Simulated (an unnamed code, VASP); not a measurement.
What PBE and HSE06 cost for Al3BP4

The system is a crystal of composition Al3BP4. A run at the HSE06 level (8 atoms, 4×2×2 k mesh) took 41 s in the unnamed code, on 4 threads of an Intel Xeon Platinum 8259CL (Cascade Lake).

Cell: 8 atoms, space group Amm2, edges of 3.702, 6.480 and 6.480 Å, angles of 70.2°, 90° and 90°, 18.27 Å³ per atom. Single points with forces, stress and bands on a path, run with the unnamed code. Settings: no spin polarisation. Hardware for each run: 4 threads of an Intel Xeon Platinum 8259CL (Cascade Lake).

Method  Basis        k mesh  Gap (eV)  Pressure (GPa)  Largest force (eV/Å)  Wall time  Notes
PBE     PAW, 420 eV  8×4×4   1.03      1.2             0.145                 7.2 s
r²SCAN  PAW, 500 eV  8×4×4   1.27      0.0             0.004                 9.2 s      also fields on a grid
HSE06   PAW, 420 eV  4×2×2   1.70      −0.4            0.118                 41 s       also fields on a grid
PBE0    PAW, 420 eV  4×2×2   2.39      −0.5            0.107                 42 s

No ratio to PBE is drawn for r²SCAN, HSE06 or PBE0, since the runs differ in settings.

Starting cell: 8 atoms, space group Amm2, edges of 3.715, 6.507 and 6.507 Å, angles of 70.2°, 90° and 90°, 18.50 Å³ per atom. Relaxation of cell and atoms, run with VASP 6.6.1. Settings: plane waves to 600 eV with PAW (Al, B, P); a 6×4×4 k mesh; no spin polarisation; r²SCAN. Result: relaxed volume 18.22 Å³/atom, gap 1.29 eV.

The HSE06 run was launched with:
    dft run input.yaml --threads 4 --pin off --max-ram 6451MiB --backend cpu --events-out ev --progress --plain --runs-dir out

Times are wall-clock times, each measured once on a host shared with other jobs, which makes it rough. The times of the unnamed code are those of a development build of December 2026. Gaps are read on the k mesh, which can miss the band edges. Results belong to these settings; their convergence is not shown here.
